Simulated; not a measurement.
# The cost of calculations on GeSi2H

GeSi2H has 4 atoms, and is taken here as neutral and with spin multiplicity 4, which need not be its ground state. A run at the CCSDT(Q)/cc-pVDZ level (68 basis functions) finished in 6.8 min, on 1 thread of an Arm Neoverse V2. Every run below took under ten minutes.

Neighbour distances: Ge–Si 2.35 Å, Ge–H 1.55 Å. The geometry need not be a minimum. Single points, run with an electronic-structure code. Settings: cc-pVDZ (68 functions); unrestricted. Each one ran with 1 thread of an Arm Neoverse V2.

| Method | Energy (hartree) | Correlation energy (hartree) | Wall time | Notes |
| --- | --- | --- | --- | --- |
| BLYP | −2656.45830 | – | 13 s |  |
| PBE | −2655.79502 | – | 12 s |  |
| r²SCAN | −2656.33234 | – | 25 s |  |
| HF | −2653.63985 | – | 17 s |  |
| B3LYP | −2656.47699 | – | 10 s |  |
| PBE0 | −2655.89504 | – | 9.0 s |  |
| ωB97M-V | −2656.23599 | – | 41 s |  |
| B2PLYP | −2655.72095 | – | 11 s | 24 frozen orbitals |
| MP2 | −2653.84528 | −0.20543 | 25 s | 24 frozen orbitals; also forces |
| RPA@PBE | −2654.02941 | −0.42927 | 22 s | 24 frozen orbitals |
| CCSD(T) | −2653.90566 | −0.26581 | 76 s | 24 frozen orbitals |
| CCSDT(Q) | −2653.90977 | −0.26992 | 6.8 min | 24 frozen orbitals |

No ratio to PBE is drawn for the higher levels, because of different settings or searches for a lower state. CCSDT(Q) lies 4.11 millihartree below CCSD(T).

The CCSDT(Q) run was launched with `dft run in.yaml --threads 1 --pin off --events-out ev --progress --plain --max-ram 2393MiB`.

Times are wall-clock times, each measured once on a host shared with other jobs, which makes it rough. The program was a development build of December 2026, and later builds may differ in speed. Unless noted, its times include a search for a lower state from other starts. The results hold for the settings shown, and need not be converged.
